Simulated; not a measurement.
InHOF2 at 2 levels of theory: results, times and hardware

InHOF2 (SMILES [OH][In]([F])[F]) has 5 atoms, and is taken here as neutral and with spin multiplicity 3, which need not be its ground state. A run at the CCSD(T)/def2-TZVP level (149 basis functions) finished in 2.7 min, on 2 threads of an Intel Xeon Platinum 8375C (Ice Lake).

Neighbour distances: In–F 1.97 to 2.04 Å, In–O 2.46 Å, O–H 1.01 Å. Single point, computed with an electronic-structure code. Settings: def2-TZVP (149 functions); unrestricted; core potential. CCSD(T) (7 frozen orbitals) took 2.7 min on 2 threads of an Intel Xeon Platinum 8375C (Ice Lake). Result: energy −464.65603 hartree, correlation energy −0.99810 hartree.

Another geometry was used too. Neighbour distances: In–F 1.94 to 1.95 Å, In–O 1.97 Å, O–H 0.97 Å. Single point, run with an electronic-structure code. Settings: def2-TZVPD (185 functions); unrestricted; core potential. PBE0 took 41 s on 2 threads of an Intel Xeon Platinum 8375C (Ice Lake). Result: energy −465.39810 hartree.

The CCSD(T)/def2-TZVP run was launched with:
    dft run input.yaml --threads 2 --pin off --max-ram 5220MiB --events-out events.jsonl --progress --plain --runs-dir runs

Each time is the wall time of a single run on a shared host, where other jobs can slow it. The times of the program are those of a development build of December 2026. Unless noted, its times include a search for a lower state from other starts. The results hold for the settings shown, and need not be converged.
